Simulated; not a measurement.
# How long does PBE0 take for SiH4Se2?

SiH4Se2 has 7 atoms, and is taken here with a charge of +1 and with spin multiplicity 2. A run at the PBE0/def2-TZVPD level (193 basis functions) needed 19 s, on 2 threads of an Arm Neoverse V1.

Neighbour distances: Si–Se 2.28 to 2.29 Å, Se–H 1.47 Å, Si–H 1.49 Å. Single point, computed with an electronic-structure code. Settings: def2-TZVPD (193 functions); unrestricted. PBE0 took 19 s on 2 threads of an Arm Neoverse V1. Result: energy −5094.04313 hartree.

Another geometry was used too. Neighbour distances: Si–Se 2.27 Å, Se–H 1.47 Å, Si–H 1.48 Å. Single point with forces, run with an electronic-structure code. Settings: def2-SVPD (138 functions); unrestricted. B3LYP5 took 7.0 s on 4 threads of an Arm Neoverse V2. Result: energy −5093.80957 hartree.

The PBE0/def2-TZVPD run was launched with `dft run input.yaml --threads 2 --pin off --max-ram 5220MiB --events-out events.jsonl --progress --plain --runs-dir runs`.

Each time is the wall time of a single run on a host shared with other jobs, which makes it rough. The times of the program are those of a development build of December 2026. Unless noted, its times include a search for a lower state from other starts. The results hold for the settings shown, and need not be converged.
